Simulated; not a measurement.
# Timings for C2H4BO: PBE, CCSD(T) and more

C2H4BO has 8 atoms, and is taken here with a charge of −1 and with spin multiplicity 1. A run at the CCSD(T)/def2-TZVPPD level (219 basis functions) took 87 s, on 2 threads of an Arm Neoverse V2. Every run below took under five minutes.

Neighbour distances: C–O 1.43 to 1.54 Å, B–O 1.42 Å, B–C 1.62 Å, C–H 1.09 to 1.11 Å. Single points, computed with an electronic-structure code. Settings: def2-TZVPPD (219 functions). Each run used 2 threads of an Arm Neoverse V2.
- PBE-D4: 2.4 s; energy −178.36152 hartree
- r²SCAN-D4: 4.8 s; energy −178.47535 hartree
- B3LYP-D4: 3.0 s; energy −178.60115 hartree
- PBE0-D4: 3.0 s; energy −178.36710 hartree, HOMO–LUMO gap 4.03 eV
- ωB97M-V: 10 s; energy −178.51092 hartree
- CCSD(T) (4 frozen orbitals): 87 s; energy −178.21092 hartree, correlation energy −0.74148 hartree

With matching settings and hardware, r²SCAN-D4 took about 2.0 times as long as PBE-D4, ωB97M-V about 4.2 times and CCSD(T) about 37 times.

The CCSD(T) run was launched with `dft run in.yaml --threads 2 --pin off --events-out ev --progress --plain --max-ram 4352MiB`.

Each time is the wall time of a single run on a shared host, where other jobs can slow it. The program was a development build of December 2026, and later builds may differ in speed. Unless noted, its times include a search for a lower state from other starts. The results hold for the settings shown, and need not be converged.
